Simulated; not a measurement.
# How long does CCSD(T) take for CuSiNH3Cl?

CuSiNH3Cl (SMILES N[Si+](Cl)[CuH-]) has 7 atoms, and is taken here as neutral and with spin multiplicity 1. A run at the CCSD(T)/def2-SVP level (96 basis functions) needed 30 s, on 1 thread of an Intel Xeon at 2.5 GHz (Skylake/Cascade Lake).

Neighbour distances include: Cu–Si 2.25 Å, Si–Cl 2.09 Å, Si–N 1.70 Å, Cu–H 1.54 Å. Single points, computed with an electronic-structure code. Each run used 1 thread of an Intel Xeon at 2.5 GHz (Skylake/Cascade Lake).

| Method | Basis | Energy (hartree) | Correlation energy (hartree) | HOMO–LUMO gap (eV) | Dipole (D) | Wall time | Notes |
| --- | --- | --- | --- | --- | --- | --- | --- |
| PBE0 | def2-TZVPD (201 functions) | −2446.30183 | – | 3.67 | 5.95 | 29 s | also forces |
| MP2 | def2-TZVPP (221 functions) | −2445.06461 | −1.41895 | – | – | 22 s | 16 frozen orbitals |
| CCSD(T) | def2-SVP (96 functions) | −2443.90984 | −0.82974 | – | – | 30 s | 16 frozen orbitals |

No ratio to PBE0/def2-TZVPD is drawn for MP2/def2-TZVPP or CCSD(T)/def2-SVP, since the runs differ in settings.

Another geometry was used too. Neighbour distances include: Cu–Si 2.25 Å, Si–Cl 2.06 Å, Si–N 1.71 Å, Cu–H 1.54 Å. Single point, run with an electronic-structure code. Settings: def2-SVP (96 functions); no search from other starts. r²SCAN-D4 took 6.0 s on 1 thread of an Intel Xeon at 2.5 GHz (Skylake/Cascade Lake). Result: energy −2446.21076 hartree.

The CCSD(T)/def2-SVP run was launched with `dft run input.yaml --threads 1 --pin off --max-ram 2610MiB --events-out events.jsonl --progress --plain --runs-dir runs`.

Each time is the wall time of a single run on a shared host, where other jobs can slow it. The times of the program are those of a development build of December 2026. Unless noted, its times include a search for a lower state from other starts. The results hold for the settings shown, and need not be converged.
